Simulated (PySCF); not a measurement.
# What PBE and B3LYP cost for CH8AlNO

CH8AlNO (SMILES C[O][AlH2-][NH3+]) has 12 atoms, and is taken here as neutral and with spin multiplicity 1. An NMR calculation at the B3LYP/pcSseg-2 level (263 basis functions) needed 34 s in PySCF, on 1 thread of an Intel Xeon Platinum 8259CL (Cascade Lake). Every run below took under a minute.

Neighbour distances include: Al–O 1.74 Å, Al–N 2.05 Å, C–O 1.38 Å, Al–H 1.61 Å. NMR calculations, computed with PySCF 2.14.0 (with in-house routines). Settings: pcSseg-2 (263 functions); density fitting. Hardware for each run: 1 thread of an Intel Xeon Platinum 8259CL (Cascade Lake).

| Method | Mean C shielding (ppm) | Mean H shielding (ppm) | HOMO–LUMO gap (eV) | Wall time |
| --- | --- | --- | --- | --- |
| BLYP | 118.6 | 28.15 | 4.05 | 51 s |
| PBE | 123.3 | 27.95 | 4.15 | 51 s |
| B3LYP | 124.7 | 28.24 | 5.81 | 34 s |
| BHandHLYP | 132.3 | 28.37 | 8.25 | 33 s |
| PBE0 | 130.2 | 28.11 | 6.34 | 35 s |

At the same numerical settings on the same kind of machine, PBE0 took about 0.68 times as long as PBE. A ratio under one can come from fewer iterations or a quieter host.

Each time is the wall time of a single run on a shared host, where other jobs can slow it. Results belong to these settings; their convergence is not shown here.
